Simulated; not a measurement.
# Timings for C4H4Ca: r²SCAN, CCSD(T) and more

C4H4Ca has 9 atoms, and is taken here as neutral and with spin multiplicity 1. A run at the CCSD(T)/def2-SVP level (100 basis functions) took 16 s, on 2 threads of an Intel Xeon at 2.5 GHz (Skylake/Cascade Lake).

Neighbour distances: Ca–C 2.29 to 2.83 Å, C–C 1.36 to 1.50 Å, C–H 1.09 to 1.10 Å. Single points, computed with an electronic-structure code. Each run used 2 threads of an Intel Xeon at 2.5 GHz (Skylake/Cascade Lake).

| Method | Basis | Energy (hartree) | Correlation energy (hartree) | Wall time | Notes |
| --- | --- | --- | --- | --- | --- |
| MP2 | def2-TZVPP (216 functions) | −831.35946 | −0.85025 | 11 s | 9 frozen orbitals |
| CCSD(T) | def2-SVP (100 functions) | −830.97522 | −0.71961 | 16 s | 9 frozen orbitals |

No cost ratio is given, since the runs differ in settings.

Another geometry was used too. Neighbour distances: Ca–C 2.26 to 2.84 Å, C–C 1.33 to 1.49 Å, C–H 1.09 Å. Single point, run with an electronic-structure code. Settings: def2-SVP (100 functions); no search from other starts. r²SCAN-D4 took 3.6 s on 2 threads of an Intel Xeon at 2.5 GHz (Skylake/Cascade Lake). Result: energy −831.99508 hartree, HOMO–LUMO gap 2.93 eV.

The CCSD(T)/def2-SVP run was launched with `dft run input.yaml --threads 2 --pin off --max-ram 4350MiB --events-out events.jsonl --progress --plain --runs-dir runs`.

Each time is the wall time of a single run on a host shared with other jobs, which makes it rough. The program was a development build of December 2026, and later builds may differ in speed. Unless noted, its times include a search for a lower state from other starts. The results hold for the settings shown, and need not be converged.
